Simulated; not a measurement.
# The cost of calculations on CH8OSi2

CH8OSi2 (SMILES OC([SiH3])[SiH3]) has 12 atoms, and is taken here as neutral and with spin multiplicity 3, which need not be its ground state. A run at the HSE06-D3(BJ)/6-31++G** level (128 basis functions) finished in 6.0 s, on 4 threads of an Intel Xeon Platinum 8488C (Sapphire Rapids).

Neighbour distances include: Si–C 1.89 Å, C–O 1.43 Å, Si–H 1.48 to 1.49 Å, O–H 0.96 Å. Single points with forces, run with an electronic-structure code. Settings: unrestricted. Hardware for each run: 4 threads of an Intel Xeon Platinum 8488C (Sapphire Rapids).

| Method | Basis | Energy (hartree) | Dipole (D) | Wall time |
| --- | --- | --- | --- | --- |
| HSE06-D3(BJ) | 6-31++G** (128 functions) | −696.46620 | 3.13 | 6.0 s |
| ωB97X-V | cc-pVTZ (240 functions) | −696.79606 | 1.55 | 1.7 min |

No cost ratio is given, since the runs differ in settings.

The HSE06-D3(BJ)/6-31++G** run was launched with `dft run in.yaml --threads 4 --pin off --events-out ev --progress --plain --max-ram 10444MiB`.

Each time is the wall time of a single run on a shared host, where other jobs can slow it. The times of the program are those of a development build of December 2026. Unless noted, its times include a search for a lower state from other starts. Results belong to these settings; their convergence is not shown here.
